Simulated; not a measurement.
How long does PBE0 take for C3H10O3Ti?

C3H10O3Ti has 17 atoms, and is taken here as neutral and with spin multiplicity 3, which need not be its ground state. A run at the PBE0-D4/def2-TZVP level (291 basis functions) took 77 s, on 4 threads of an Arm Neoverse V1. Every run below took under five minutes.

Neighbour distances: Ti–O 1.76 Å, C–O 1.38 Å, Ti–H 1.69 Å, C–H 1.10 to 1.11 Å. Single points, computed with an electronic-structure code. Settings: def2-TZVP (291 functions); unrestricted; no search from other starts. Each one ran with 4 threads of an Arm Neoverse V1.

Method     Energy (hartree)  Wall time  Notes
PBE-D4     −1194.96105       21 s       started from an earlier run
r²SCAN-D4  −1195.36398       59 s       started from an earlier run
PBE0-D4    −1194.98849       77 s

No ratio to PBE-D4 is drawn for r²SCAN-D4 or PBE0-D4, because of different settings or a start from an earlier run.

The PBE0-D4 run was launched with:
    dft run in.yaml --threads 4 --pin off --events-out ev --progress --plain --max-ram 4787MiB

Times are wall-clock times, each measured once on a shared host, where other jobs can slow it. The times of the program are those of a development build of December 2026. Results belong to these settings; their convergence is not shown here.
